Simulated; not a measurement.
How long does CCSD(T) take for InSiH4OCl3?

InSiH4OCl3 (SMILES [Cl][InH2-][OH+][SiH](Cl)Cl) has 10 atoms, and is taken here as neutral and with spin multiplicity 1. A run at the CCSD(T)/def2-SVP level (132 basis functions) needed 39 s, on 2 threads of an Intel Xeon Platinum 8375C (Ice Lake). Every run below took under a minute.

Neighbour distances include: In–Cl 2.44 Å, In–O 2.41 Å, Si–Cl 2.04 Å, Si–O 1.67 Å. Single points, computed with an electronic-structure code. Settings: core potential. Hardware for each run: 2 threads of an Intel Xeon Platinum 8375C (Ice Lake).

Method   Basis                       Energy (hartree)  Correlation energy (hartree)  Wall time  Notes
MP2      def2-TZVPP (305 functions)  −1935.35603       −1.22616                      29 s       25 frozen orbitals
CCSD(T)  def2-SVP (132 functions)    −1934.30201       −0.85739                      39 s       25 frozen orbitals

No cost ratio is given, since the runs differ in settings.

The CCSD(T)/def2-SVP run was launched with:
    dft run input.yaml --threads 2 --pin off --max-ram 6090MiB --events-out events.jsonl --progress --plain --runs-dir runs

Times are wall-clock times, each measured once on a shared host, where other jobs can slow it. The times of the program are those of a development build of December 2026. Unless noted, its times include a search for a lower state from other starts. The results hold for the settings shown, and need not be converged.
